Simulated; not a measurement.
The cost of calculations on GaSi2H2OF

GaSi2H2OF has 7 atoms, and is taken here as neutral and with spin multiplicity 1. A run at the r²SCAN-D4/def2-SVP level (106 basis functions) needed 1.1 s, on 2 threads of an Intel Xeon 6975P-C (Granite Rapids).

Neighbour distances: Ga–Si 2.69 to 2.78 Å, Ga–F 1.85 Å, Si–O 1.63 to 1.65 Å, Si–H 1.49 to 1.51 Å. Single points, computed with an electronic-structure code. Hardware for each run: 2 threads of an Intel Xeon 6975P-C (Granite Rapids).

Method     Basis                     Energy (hartree)  HOMO–LUMO gap (eV)  Wall time  Notes
r²SCAN-D4  def2-SVP (106 functions)  −2679.42088       2.25                1.1 s      no search from other starts
HF         STO-3G (48 functions)     −2645.02517       –                   0.48 s

No cost ratio is given, since the runs differ in settings.

The r²SCAN-D4/def2-SVP run was launched with:
    dft run input.yaml --threads 2 --pin off --max-ram 4350MiB --events-out events.jsonl --progress --plain --runs-dir runs

Times are wall-clock times, each measured once on a shared host, where other jobs can slow it. The program was a development build of December 2026, and later builds may differ in speed. Unless noted, its times include a search for a lower state from other starts. Results belong to these settings; their convergence is not shown here.
